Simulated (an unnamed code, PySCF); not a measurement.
# C5H7NOSi: results and run times by method

C5H7NOSi (SMILES [SiH3]Oc1cccnc1) has 15 atoms, and is taken here as neutral and with spin multiplicity 1. A run at the CCSD(T)/def2-SVP level (151 basis functions) needed 38 s in the unnamed code, on 4 threads of an Arm Neoverse V1.

Neighbour distances include: Si–O 1.69 Å, C–O 1.36 Å, C–N 1.33 Å, C–C 1.39 to 1.41 Å. Single points, run with the unnamed code. Each one ran with 4 threads of an Arm Neoverse V1.

| Method | Basis | Energy (hartree) | Correlation energy (hartree) | Wall time | Notes |
| --- | --- | --- | --- | --- | --- |
| MP2 | def2-TZVPP (357 functions) | −613.15408 | −1.33660 | 12 s | 12 frozen orbitals |
| CCSD(T) | def2-SVP (151 functions) | −612.52770 | −1.18165 | 38 s | 12 frozen orbitals |

No cost ratio is given, since the runs differ in settings.

Another geometry was used too. Neighbour distances include: Si–O 1.63 Å, C–O 1.34 Å, C–N 1.32 Å, C–C 1.38 to 1.39 Å. NMR calculation with field gradients, computed with PySCF 2.14.0 (with in-house routines). Settings: pcSseg-1 (178 functions); density fitting; PBE0. Result: mean C shielding 45.0 ppm, mean H shielding 24.91 ppm, HOMO–LUMO gap 6.30 eV.

Neighbour distances include: Si–O 1.63 Å, C–O 1.34 Å, C–N 1.32 Å, C–C 1.38 to 1.39 Å. Single point, computed with the unnamed code. Settings: def2-SVP (151 functions); no search from other starts. r²SCAN-D4 took 2.1 s on 4 threads of an Arm Neoverse V1. Result: energy −613.68657 hartree.

The CCSD(T)/def2-SVP run was launched with `dft run input.yaml --threads 4 --pin off --max-ram 7830MiB --events-out events.jsonl --progress --plain --runs-dir runs`.

Each time is the wall time of a single run on a host shared with other jobs, which makes it rough. The times of the unnamed code are those of a development build of December 2026. Unless noted, its times include a search for a lower state from other starts. Results belong to these settings; their convergence is not shown here.
